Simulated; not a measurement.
# How long does CCSD(T) take for C3H2BrNSe?

C3H2BrNSe (SMILES Brc1cn[se]c1) has 8 atoms, and is taken here as neutral and with spin multiplicity 1. A run at the CCSD(T)/def2-SVP level (130 basis functions) finished in 50 s, on 2 threads of an Intel Xeon at 2.7 GHz. Every run below took under a minute.

Neighbour distances include: C–Br 1.89 Å, N–Se 1.82 Å, C–Se 1.85 Å, C–N 1.31 Å. Single points, computed with an electronic-structure code. Each run used 2 threads of an Intel Xeon at 2.7 GHz.

| Method | Basis | Energy (hartree) | Correlation energy (hartree) | Wall time | Notes |
| --- | --- | --- | --- | --- | --- |
| MP2 | def2-TZVPP (248 functions) | −5142.71788 | −1.22359 | 20 s | 22 frozen orbitals |
| CCSD(T) | def2-SVP (130 functions) | −5141.75407 | −1.07254 | 50 s | 22 frozen orbitals |

No cost ratio is given, since the runs differ in settings.

Another geometry was used too. Neighbour distances include: C–Br 1.89 Å, N–Se 1.78 Å, C–Se 1.84 Å, C–N 1.30 Å. Single point, computed with an electronic-structure code. Settings: def2-SVP (130 functions); no search from other starts. r²SCAN-D4 took 3.6 s on 2 threads of an Intel Xeon at 2.7 GHz. Result: energy −5145.11526 hartree.

The CCSD(T)/def2-SVP run was launched with `dft run input.yaml --threads 2 --pin off --max-ram 4350MiB --events-out events.jsonl --progress --plain --runs-dir runs`.

Times are wall-clock times, each measured once on a shared host, where other jobs can slow it. The times of the program are those of a development build of December 2026. Unless noted, its times include a search for a lower state from other starts. The results hold for the settings shown, and need not be converged.
